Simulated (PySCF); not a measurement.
# C6H7FO2 at 2 levels of theory: results, times and hardware

C6H7FO2 (SMILES FC1=CCOC=CCO1) has 16 atoms, and is taken here as neutral and with spin multiplicity 1. An NMR calculation at the B3LYP/pcSseg-1 level (188 basis functions) took 24 s in PySCF, on 1 thread of an Arm Neoverse V1.

Neighbour distances: C–F 1.35 Å, C–O 1.33 to 1.43 Å, C–C 1.33 to 1.51 Å, C–H 1.08 to 1.09 Å. NMR calculations, run with PySCF 2.14.0 (with in-house routines). Settings: pcSseg-1 (188 functions); density fitting. Each run used 1 thread of an Arm Neoverse V1.

| Method | Mean C shielding (ppm) | Mean H shielding (ppm) | HOMO–LUMO gap (eV) | Wall time |
| --- | --- | --- | --- | --- |
| B3LYP | 74.4 | 26.72 | 6.37 | 24 s |
| HSE06 | 79.8 | 26.60 | 6.06 | 51 s |

Each time is the wall time of a single run on a host shared with other jobs, which makes it rough. The results hold for the settings shown, and need not be converged.
